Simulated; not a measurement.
# Timings for AlSiH7O3: PBE and B3LYP

AlSiH7O3 has 12 atoms, and is taken here as neutral and with spin multiplicity 1. A geometry optimisation at the B3LYP-D4/cc-pVDZ level (113 basis functions) finished in 13 s, on 4 threads of an Arm Neoverse V2.

Neighbour distances at the start include: Si–O 1.68 Å, Al–O 1.72 to 1.75 Å, Si–H 1.49 to 1.50 Å, O–H 0.96 Å. No bond of normal length joins AlSiH5O3 and H2, which come within 2.22 Å. Geometry optimisation, run with an electronic-structure code. Settings: cc-pVDZ (113 functions). B3LYP-D4 took 13 s on 4 threads of an Arm Neoverse V2. Result: energy −762.02080 hartree, dipole 2.90 D.

Neighbour distances at the start include: Si–O 1.66 Å, Al–O 1.70 to 1.81 Å, Si–H 1.51 Å, O–H 0.97 Å. No bond of normal length joins AlSiH5O3 and H2, which come within 2.27 Å. Geometry optimisation, computed with an electronic-structure code. Settings: def2-SVP (113 functions). PBE-D4 took 40 s on 2 threads of an Intel Xeon 6975P-C (Granite Rapids). Result: energy −761.08835 hartree, dipole 1.62 D.

The B3LYP-D4/cc-pVDZ run was launched with `dft run input.yaml --threads 4 --pin off --max-ram 5120MiB --backend cpu --events-out ev --progress --plain --runs-dir out`.

Times are wall-clock times, each measured once on a shared host, where other jobs can slow it. The times of the program are those of a development build of December 2026. Unless noted, its times include a search for a lower state from other starts. The results hold for the settings shown, and need not be converged.
